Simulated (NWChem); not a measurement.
# How long does PBE0 take for CH6BNSeSi?

CH6BNSeSi (SMILES [SiH3]B1NC1[SeH]) has 11 atoms, and is taken here as neutral and with spin multiplicity 1. A run at the PBE0/def2-SVP level (122 basis functions) finished in 38 s in NWChem, on 1 thread of an Intel Xeon 6975P-C (Granite Rapids). Every run below took under a minute.

Neighbour distances include: C–Se 1.94 Å, B–Si 1.99 Å, C–N 1.44 Å, B–N 1.35 Å. Single points with forces, computed with NWChem 7.3.0. Settings: def2-SVP (122 functions). Hardware for each run: 1 thread of an Intel Xeon 6975P-C (Granite Rapids).

| Method | Energy (hartree) | HOMO–LUMO gap (eV) | Dipole (D) | Wall time |
| --- | --- | --- | --- | --- |
| HF | −2808.75195 | 11.65 | 1.74 | 37 s |
| PBE0 | −2811.30269 | 5.52 | 1.72 | 38 s |

No cost ratio is given, since the runs differ in settings.

The PBE0 run was launched with `nwchem struct.nw > struct.out`.

Times are wall-clock times, each measured once on a shared host, where other jobs can slow it. Results belong to these settings; their convergence is not shown here.
